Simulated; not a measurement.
# C2H3F2: results and run times by method

C2H3F2 (SMILES F[CH-]CF) has 7 atoms, and is taken here with a charge of −1 and with spin multiplicity 1. A geometry optimisation at the B3LYP-D4/def2-SVP level (71 basis functions) finished in 7.1 s, on 1 thread of an Intel Xeon 6975P-C (Granite Rapids). Every run below took under ten seconds.

Neighbour distances: C–F 1.45 to 1.49 Å, C–C 1.49 Å, C–H 1.10 to 1.12 Å. Single points, computed with an electronic-structure code. Each run used 2 threads of an Arm Neoverse V2.

| Method | Basis | Energy (hartree) | Wall time | Notes |
| --- | --- | --- | --- | --- |
| r²SCAN-D4 | def2-SVPD (110 functions) | −277.31941 | 1.0 s | no search from other starts |
| HF | STO-3G (23 functions) | −272.35984 | 0.06 s |  |

No ratio is drawn from the two times, since the runs differ in settings.

Neighbour distances at the start: C–F 1.45 to 1.49 Å, C–C 1.49 Å, C–H 1.10 to 1.12 Å. Geometry optimisation, run with an electronic-structure code. Settings: def2-SVP (71 functions). B3LYP-D4 took 7.1 s on 1 thread of an Intel Xeon 6975P-C (Granite Rapids). Result: energy −277.41719 hartree.

The B3LYP-D4/def2-SVP run was launched with `dft run input.yaml --threads 1 --pin off --max-ram 2048MiB --backend cpu --events-out ev --progress --plain --runs-dir out`.

Each time is the wall time of a single run on a host shared with other jobs, which makes it rough. The times of the program are those of a development build of December 2026. Unless noted, its times include a search for a lower state from other starts. Results belong to these settings; their convergence is not shown here.
